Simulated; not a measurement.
How long does r²SCAN take for LaAuAl3?

The system is a crystal of composition LaAuAl3. A relaxation of cell and atoms at the r²SCAN level (5 atoms, 10×10×10 k mesh) finished in 17 s, on 8 threads of an AMD EPYC 9R45 (Zen 5). Every run below took under a minute.

Starting cell: 5 atoms, space group I4mm, edges of 6.293 Å, angles of 139.3°, 139.3° and 58.9°, 21.00 Å³ per atom. Relaxations of cell and atoms, computed with an electronic-structure code. Further output: fields on a grid. Settings: a 10×10×10 k mesh; no spin polarisation.

Method  Basis        Relaxed volume (Å³/atom)  Gap (eV)  Wall time  Hardware
PBE     PAW, 420 eV  21.08                     none      19 s       8 threads, Arm Neoverse V2
r²SCAN  PAW, 500 eV  20.84                     none      17 s       8 threads, AMD EPYC 9R45 (Zen 5)

No cost ratio is given, since the runs differ in hardware and settings.

The r²SCAN run was launched with:
    dft run input.yaml --threads 8 --pin off --max-ram 14336MiB --backend cpu --events-out ev --progress --plain --runs-dir out

Each time is the wall time of a single run on a shared host, where other jobs can slow it. The times of the program are those of a development build of December 2026. The results hold for the settings shown, and need not be converged.
